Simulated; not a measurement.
What r²SCAN and CCSD(T) cost for CNNa

CNNa (SMILES N#[C][Na]) has 3 atoms, and is taken here as neutral and with spin multiplicity 1. A run at the CCSD(T)/def2-TZVPP level (94 basis functions) finished in 6.9 s, on 1 thread of an Intel Xeon at 2.5 GHz (Skylake/Cascade Lake). Every run below took under ten seconds.

Neighbour distances: Na–C 2.17 Å, C–N 1.15 Å. Single points, run with an electronic-structure code. Hardware for each run: 1 thread of an Intel Xeon at 2.5 GHz (Skylake/Cascade Lake).

Method     Basis                    Energy (hartree)  Wall time  Notes
r²SCAN-D4  def2-SVP (43 functions)  −254.92206        1.6 s      no search from other starts
HF         STO-3G (19 functions)    −250.98480        0.21 s

No ratio is drawn from the two times, since the runs differ in settings.

Another geometry was used too. Neighbour distances: Na–C 2.23 Å, C–N 1.16 Å. Single point, run with an electronic-structure code. Settings: def2-TZVPP (94 functions). CCSD(T) (3 frozen orbitals) took 6.9 s on 1 thread of an Intel Xeon at 2.5 GHz (Skylake/Cascade Lake). Result: energy −254.74626 hartree, correlation energy −0.53389 hartree.

The CCSD(T)/def2-TZVPP run was launched with:
    dft run input.yaml --threads 1 --pin off --max-ram 2610MiB --events-out events.jsonl --progress --plain --runs-dir runs

Each time is the wall time of a single run on a shared host, where other jobs can slow it. The program was a development build of December 2026, and later builds may differ in speed. Unless noted, its times include a search for a lower state from other starts. Results belong to these settings; their convergence is not shown here.
